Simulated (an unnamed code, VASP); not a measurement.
NaCu2 at 2 levels of theory: results, times and hardware

The system is a crystal of composition NaCu2. A relaxation of cell and atoms at the r²SCAN level (3 atoms, 6×6×4 k mesh) finished in 44 s in the unnamed code, on 1 thread of an Arm Neoverse V1.

Starting cell: 3 atoms, space group P6/mmm, edges of 3.593, 3.593 and 3.880 Å, angles of 90°, 90° and 120°, 14.46 Å³ per atom. Relaxation of cell and atoms, run with the unnamed code. Settings: plane waves to 500 eV with PAW; a 6×6×4 k mesh; no spin polarisation. r²SCAN took 44 s on 1 thread of an Arm Neoverse V1. Result: relaxed volume 17.97 Å³/atom, no gap.

Starting cell: 3 atoms, space group P6/mmm, edges of 4.397, 4.397 and 2.795 Å, angles of 90°, 90° and 120°, 15.60 Å³ per atom. Relaxation of cell and atoms, computed with VASP 6.6.1. Settings: plane waves to 600 eV with PAW (Cu, Na_pv); a 12×12×16 k mesh; no spin polarisation; PBE. Result: relaxed volume 15.72 Å³/atom, no gap.

The r²SCAN run was launched with:
    dft run input.yaml --threads 1 --pin off --max-ram 2560MiB --backend cpu --events-out ev --progress --plain --runs-dir out

Each time is the wall time of a single run on a shared host, where other jobs can slow it. The times of the unnamed code are those of a development build of December 2026. The results hold for the settings shown, and need not be converged.
